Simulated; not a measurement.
# C4H8BF: results and run times by method

C4H8BF (SMILES C=CB(F)CC) has 14 atoms, and is taken here as neutral and with spin multiplicity 1. A run at the CCSD(T)/def2-TZVPP level (298 basis functions) needed 19 min, on 4 threads of an Arm Neoverse V1.

Neighbour distances: B–F 1.34 Å, C–C 1.33 to 1.52 Å, B–C 1.55 to 1.56 Å, C–H 1.09 to 1.10 Å. Single points, run with an electronic-structure code. Each run used 4 threads of an Arm Neoverse V1.

| Method | Basis | Energy (hartree) | Correlation energy (hartree) | HOMO–LUMO gap (eV) | Dipole (D) | Wall time | Notes |
| --- | --- | --- | --- | --- | --- | --- | --- |
| PBE-D4 | def2-TZVPP (298 functions) | −281.73998 | – | 4.49 | 1.12 | 3.5 s | also forces |
| r²SCAN-D4 | def2-TZVPP (298 functions) | −281.93725 | – | 5.00 | 1.16 | 7.0 s | also forces |
| B3LYP-D4 | def2-TZVPP (298 functions) | −282.12459 | – | 6.35 | 1.20 | 7.0 s | also forces |
| PBE0-D4 | def2-TZVPP (298 functions) | −281.77217 | – | 6.81 | – | 4.0 s |  |
| ωB97X-V | def2-TZVPP (298 functions) | −282.00914 | – | 11.38 | – | 11 s |  |
| B2PLYP | def2-TZVPP (298 functions) | −281.86652 | – | – | – | 8.5 s | 6 frozen orbitals |
| MP2 | def2-QZVPP (582 functions) | −281.52082 | −1.08696 | – | – | 45 s | 6 frozen orbitals |
| CCSD(T) | def2-TZVPP (298 functions) | −281.52584 | −1.10456 | – | – | 19 min | 6 frozen orbitals |

With matching settings and hardware, r²SCAN-D4/def2-TZVPP took about 2.0 times as long as PBE-D4/def2-TZVPP, and B3LYP-D4/def2-TZVPP about 2.0 times. No ratio to PBE-D4/def2-TZVPP is drawn for the other higher levels, since the runs differ in settings.

The CCSD(T)/def2-TZVPP run was launched with `dft run in.yaml --threads 4 --pin off --events-out ev --progress --plain --max-ram 10444MiB`.

Times are wall-clock times, each measured once on a host shared with other jobs, which makes it rough. The times of the program are those of a development build of December 2026. Unless noted, its times include a search for a lower state from other starts. Results belong to these settings; their convergence is not shown here.
